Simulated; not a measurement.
# How long does CCSD(T) take for MoS3O?

MoS3O has 5 atoms, and is taken here with a charge of −2 and with spin multiplicity 1. A run at the CCSD(T)/def2-SVPD level (138 basis functions) took 28 s, on 4 threads of an Arm Neoverse V1, building on an earlier run. Every run below took under a minute.

Neighbour distances: Mo–S 2.25 Å, Mo–O 1.73 Å. Single points, computed with an electronic-structure code. Settings: no search from other starts; core potential; started from an earlier run. Hardware for each run: 4 threads of an Arm Neoverse V1.

| Method | Basis | Energy (hartree) | Correlation energy (hartree) | HOMO–LUMO gap (eV) | Wall time | Notes |
| --- | --- | --- | --- | --- | --- | --- |
| LDA | def2-TZVPD (218 functions) | −1333.60867 | – | 2.31 | 1.6 s |  |
| PBE-D4 | def2-TZVPD (218 functions) | −1337.79593 | – | 2.30 | 2.8 s |  |
| r²SCAN-D4 | def2-TZVPD (218 functions) | −1338.25510 | – | 2.58 | 7.5 s |  |
| HF | def2-TZVPD (218 functions) | −1335.13752 | – | 6.79 | 3.0 s |  |
| B3LYP-D4 | def2-TZVPD (218 functions) | −1338.40024 | – | 3.36 | 4.9 s |  |
| PBE0-D4 | def2-TZVPD (218 functions) | −1337.80235 | – | 3.71 | 5.0 s |  |
| ωB97M-V | def2-TZVPD (218 functions) | −1338.11249 | – | 5.90 | 14 s |  |
| B2PLYP | def2-TZVPD (218 functions) | −1337.79825 | – | – | 7.5 s | 16 frozen orbitals |
| MP2 | def2-TZVPD (218 functions) | −1336.49036 | −1.35281 | – | 3.7 s | 16 frozen orbitals |
| RPA@PBE | def2-TZVPD (218 functions) | −1336.95677 | −1.90578 | – | 6.5 s | 16 frozen orbitals |
| CCSD(T) | def2-SVPD (138 functions) | −1335.76371 | −1.13370 | – | 28 s | 16 frozen orbitals |

No ratio to PBE-D4/def2-TZVPD is drawn for the higher levels, because of different settings or a start from an earlier run. The highest filled level lies above zero in at least one run, where the extra charge is then held only by the finite basis.

The CCSD(T)/def2-SVPD run was launched with `dft run in.yaml --threads 4 --pin off --events-out ev --progress --plain --max-ram 3916MiB`.

Each time is the wall time of a single run on a host shared with other jobs, which makes it rough. The program was a development build of December 2026, and later builds may differ in speed. Results belong to these settings; their convergence is not shown here.
